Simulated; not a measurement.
# The cost of calculations on Ga4S6

Ga4S6 has 10 atoms, and is taken here as neutral and with spin multiplicity 1. A run at the PBE0-D4/def2-TZVP level (414 basis functions) needed 41 s, on 4 threads of an Arm Neoverse V2. Every run below took under five minutes.

Neighbour distances: Ga–Ga 2.90 to 3.04 Å, Ga–S 2.18 to 2.57 Å, S–S 2.13 Å. Single points, computed with an electronic-structure code. Settings: def2-TZVP (414 functions); no search from other starts. Hardware for each run: 4 threads of an Arm Neoverse V2.

| Method | Energy (hartree) | HOMO–LUMO gap (eV) | Wall time | Notes |
| --- | --- | --- | --- | --- |
| PBE-D4 | −10086.87261 | 0.49 | 15 s | started from an earlier run |
| PBE0-D4 | −10087.18638 | 1.46 | 41 s |  |
| r²SCAN0-D4 | −10088.66666 | 1.51 | 60 s | started from an earlier run |

No ratio to PBE-D4 is drawn for PBE0-D4 or r²SCAN0-D4, because of different settings or a start from an earlier run.

The PBE0-D4 run was launched with `dft run in.yaml --threads 4 --pin off --events-out ev --progress --plain --max-ram 6963MiB`.

Times are wall-clock times, each measured once on a host shared with other jobs, which makes it rough. The program was a development build of December 2026, and later builds may differ in speed. Results belong to these settings; their convergence is not shown here.
